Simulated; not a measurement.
# GaSiH2ClF2 at 2 levels of theory: results, times and hardware

GaSiH2ClF2 has 7 atoms, and is taken here as neutral and with spin multiplicity 1. A run at the r²SCAN-D4/def2-SVP level (106 basis functions) needed 1.9 s, on 2 threads of an Intel Xeon Platinum 8259CL (Cascade Lake). Every run below took under ten seconds.

Neighbour distances: Ga–Cl 2.21 Å, Si–F 1.60 to 1.62 Å, Si–H 1.44 Å. No bond of normal length joins GaCl and SiH2F2, which come within 2.66 Å. Single points, run with an electronic-structure code. Each run used 2 threads of an Intel Xeon Platinum 8259CL (Cascade Lake).
- r²SCAN-D4 (def2-SVP, 106 functions; no search from other starts): 1.9 s; energy −2874.82308 hartree, HOMO–LUMO gap 4.45 eV
- HF (STO-3G, 48 functions): 1.7 s; energy −2838.36178 hartree

No ratio is drawn from the two times, since the runs differ in settings.

The r²SCAN-D4/def2-SVP run was launched with `dft run input.yaml --threads 2 --pin off --max-ram 4350MiB --events-out events.jsonl --progress --plain --runs-dir runs`.

Times are wall-clock times, each measured once on a shared host, where other jobs can slow it. The program was a development build of December 2026, and later builds may differ in speed. Unless noted, its times include a search for a lower state from other starts. Results belong to these settings; their convergence is not shown here.
